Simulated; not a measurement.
# What r²SCAN and CCSD(T) cost for LiNH2S2O

LiNH2S2O (SMILES [NH2+]1[S+]2[S+]3[O][Li-3]123) has 7 atoms, and is taken here as neutral and with spin multiplicity 1. A run at the CCSD(T)/def2-TZVP level (162 basis functions) needed 45 s, on 2 threads of an Arm Neoverse V1.

Neighbour distances include: S–S 1.99 Å, S–O 1.57 Å, N–S 1.82 Å, Li–S 2.52 to 2.77 Å. Single points, computed with an electronic-structure code. Each run used 2 threads of an Arm Neoverse V1.

| Method | Basis | Energy (hartree) | Wall time | Notes |
| --- | --- | --- | --- | --- |
| r²SCAN-D4 | def2-SVP (83 functions) | −934.62809 | 1.8 s | no search from other starts |
| HF | STO-3G (35 functions) | −922.42938 | 0.14 s |  |

No cost ratio is given, since the runs differ in settings.

Another geometry was used too. Neighbour distances include: S–S 2.07 Å, S–O 1.60 Å, N–S 1.84 Å, Li–S 2.40 to 2.86 Å. Single point, run with an electronic-structure code. Settings: def2-TZVP (162 functions). CCSD(T) (12 frozen orbitals) took 45 s on 2 threads of an Arm Neoverse V1. Result: energy −933.99933 hartree, correlation energy −0.91500 hartree.

The CCSD(T)/def2-TZVP run was launched with `dft run input.yaml --threads 2 --pin off --max-ram 4350MiB --events-out events.jsonl --progress --plain --runs-dir runs`.

Each time is the wall time of a single run on a host shared with other jobs, which makes it rough. The program was a development build of December 2026, and later builds may differ in speed. Unless noted, its times include a search for a lower state from other starts. The results hold for the settings shown, and need not be converged.
